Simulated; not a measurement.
# Si2PH at 2 levels of theory: results, times and hardware

Si2PH (SMILES [Si]=P#[SiH]) has 4 atoms, and is taken here as neutral and with spin multiplicity 1. A run at the r²SCAN-D4/def2-SVP level (59 basis functions) needed 0.64 s, on 1 thread of an Intel Xeon 6975P-C (Granite Rapids). Every run below took under ten seconds.

Neighbour distances: Si–P 2.10 to 2.21 Å, Si–H 1.51 Å. Single points, run with an electronic-structure code. Each run used 1 thread of an Intel Xeon 6975P-C (Granite Rapids).

| Method | Basis | Energy (hartree) | HOMO–LUMO gap (eV) | Wall time | Notes |
| --- | --- | --- | --- | --- | --- |
| r²SCAN-D4 | def2-SVP (59 functions) | −920.48930 | 1.79 | 0.64 s | no search from other starts |
| HF | STO-3G (28 functions) | −908.53818 | – | 0.10 s |  |

No cost ratio is given, since the runs differ in settings.

The r²SCAN-D4/def2-SVP run was launched with `dft run input.yaml --threads 1 --pin off --max-ram 2610MiB --events-out events.jsonl --progress --plain --runs-dir runs`.

Each time is the wall time of a single run on a shared host, where other jobs can slow it. The program was a development build of December 2026, and later builds may differ in speed. Unless noted, its times include a search for a lower state from other starts. The results hold for the settings shown, and need not be converged.
